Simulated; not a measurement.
Timings for C6H13N: HF and r²SCAN

C6H13N (SMILES CCCCC(C)=N) has 20 atoms, and is taken here as neutral and with spin multiplicity 1. A run at the r²SCAN-D4/def2-SVP level (163 basis functions) finished in 1.9 s, on 4 threads of an Arm Neoverse V1. Every run below took under ten seconds.

Neighbour distances: C–N 1.26 Å, C–C 1.50 to 1.53 Å, N–H 1.02 Å, C–H 1.09 Å. Single points, computed with an electronic-structure code. Each one ran with 4 threads of an Arm Neoverse V1.

Method     Basis                     Energy (hartree)  Wall time  Notes
r²SCAN-D4  def2-SVP (163 functions)  −290.81251        1.9 s      no search from other starts
HF         STO-3G (48 functions)     −285.73330        0.20 s

No ratio is drawn from the two times, since the runs differ in settings.

The r²SCAN-D4/def2-SVP run was launched with:
    dft run input.yaml --threads 4 --pin off --max-ram 7830MiB --events-out events.jsonl --progress --plain --runs-dir runs

Each time is the wall time of a single run on a shared host, where other jobs can slow it. The times of the program are those of a development build of December 2026. Unless noted, its times include a search for a lower state from other starts. The results hold for the settings shown, and need not be converged.
